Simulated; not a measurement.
# The cost of calculations on C2H3BrCuF

C2H3BrCuF (SMILES C[C+](F)[Cu-][Br]) has 8 atoms, and is taken here as neutral and with spin multiplicity 1. A run at the CCSD(T)/def2-SVP level (120 basis functions) finished in 43 s, on 2 threads of an Arm Neoverse V1. Every run below took under a minute.

Neighbour distances include: Cu–Br 2.23 Å, Cu–C 1.85 Å, C–F 1.30 Å, C–C 1.47 Å. Single points, run with an electronic-structure code. Each run used 2 threads of an Arm Neoverse V1.

| Method | Basis | Energy (hartree) | Correlation energy (hartree) | HOMO–LUMO gap (eV) | Dipole (D) | Wall time | Notes |
| --- | --- | --- | --- | --- | --- | --- | --- |
| PBE0 | def2-TZVPD (246 functions) | −4391.89284 | – | 3.42 | 7.36 | 16 s | also forces |
| MP2 | def2-TZVPP (247 functions) | −4390.07410 | −1.73747 | – | – | 11 s | 17 frozen orbitals |
| CCSD(T) | def2-SVP (120 functions) | −4388.68332 | −1.10892 | – | – | 43 s | 17 frozen orbitals |

No ratio to PBE0/def2-TZVPD is drawn for MP2/def2-TZVPP or CCSD(T)/def2-SVP, since the runs differ in settings.

Another geometry was used too. Neighbour distances include: Cu–Br 2.19 Å, Cu–C 1.87 Å, C–F 1.34 Å, C–C 1.48 Å. Single point, run with an electronic-structure code. Settings: def2-SVP (120 functions); no search from other starts. r²SCAN-D4 took 3.3 s on 2 threads of an Arm Neoverse V1. Result: energy −4391.75947 hartree.

The CCSD(T)/def2-SVP run was launched with `dft run input.yaml --threads 2 --pin off --max-ram 4350MiB --events-out events.jsonl --progress --plain --runs-dir runs`.

Each time is the wall time of a single run on a host shared with other jobs, which makes it rough. The times of the program are those of a development build of December 2026. Unless noted, its times include a search for a lower state from other starts. The results hold for the settings shown, and need not be converged.
